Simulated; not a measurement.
# CoAl47N48 at 2 levels of theory: results, times and hardware

The system is a supercell of composition CoAl47N48. A run at the HSE06 level (96 atoms, 1×1×1 shifted k mesh) took 21 s, on one NVIDIA GB200 GPU and 8 threads of an Arm Neoverse V2.

Cell: 96 atoms, edges of 9.341, 10.787 and 9.967 Å, angles of 90°, 10.46 Å³ per atom. Single point with forces, populations and analysis of states, computed with an electronic-structure code. Settings: plane waves to 420 eV with PAW; a 1×1×1 shifted k mesh; no spin polarisation; symmetry off. HSE06 took 21 s on one NVIDIA GB200 GPU and 8 threads of an Arm Neoverse V2. Result: gap 2.36 eV, largest force 0.228 eV/Å.

Starting cell: 96 atoms, edges of 9.341, 10.787 and 9.967 Å, angles of 90°, 10.46 Å³ per atom. Its atoms' positions may differ from those above. Relaxation of the atoms, computed with an electronic-structure code. Further output: populations. Settings: plane waves to 420 eV with PAW; a 1×1×1 shifted k mesh; spin-polarised; symmetry off. PBEsol took 4.4 s on one NVIDIA GB200 GPU and 8 threads of an Arm Neoverse V2. Result: no gap, net moment 4.00 μB.

The HSE06 run was launched with `dft run in.yaml --threads 8 --pin off --max-ram 118750MiB --runs-dir r --events-out ev --progress --plain --backend cuda --devices 0, --max-vram 170GiB`.

Each time is the wall time of a single run on a host shared with other jobs, which makes it rough. Other jobs may have used the GPU too. The program was a development build of December 2026, and later builds may differ in speed. With spin, its times can include a search for a lower state. Gaps lie between the cell's highest filled and lowest empty level on the k mesh. The 1×1×1 mesh is coarse, and a denser one would cost more. The results hold for the settings shown, and need not be converged.
